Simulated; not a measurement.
# Timings for Mg2LuCr3S8: PBE and r²SCAN

The system is a crystal of composition Mg2LuCr3S8. A run at the r²SCAN level (14 atoms, 5×5×5 k mesh) finished in 4.8 min, on 1 thread of an Arm Neoverse V2. Every run below took under five minutes.

Cell: 14 atoms, space group R-3m, edges of 7.364 Å, angles of 59.8°, 20.10 Å³ per atom. Single points with forces, stress, populations and field gradients, run with an electronic-structure code. Settings: a 5×5×5 k mesh; spin-polarised. Hardware for each run: 1 thread of an Arm Neoverse V2.

| Method | Basis | Gap (eV) | Pressure (GPa) | Largest force (eV/Å) | Net moment (μB) | Wall time | Notes |
| --- | --- | --- | --- | --- | --- | --- | --- |
| PBE | PAW, 420 eV | 0.91 | 0.0 | 0.057 | 9.00 | 2.5 min |  |
| r²SCAN | PAW, 500 eV | 1.53 | −0.4 | 0.252 | 9.00 | 4.8 min | also fields on a grid |

No cost ratio is given, since the runs differ in settings.

The r²SCAN run was launched with `dft run input.yaml --threads 1 --pin off --max-ram 3072MiB --backend cpu --events-out ev --progress --plain --runs-dir out`.

Each time is the wall time of a single run on a host shared with other jobs, which makes it rough. The times of the program are those of a development build of December 2026. With spin, its times can include a search for a lower state. Gaps are read on the k mesh, which can miss the band edges. Results belong to these settings; their convergence is not shown here.
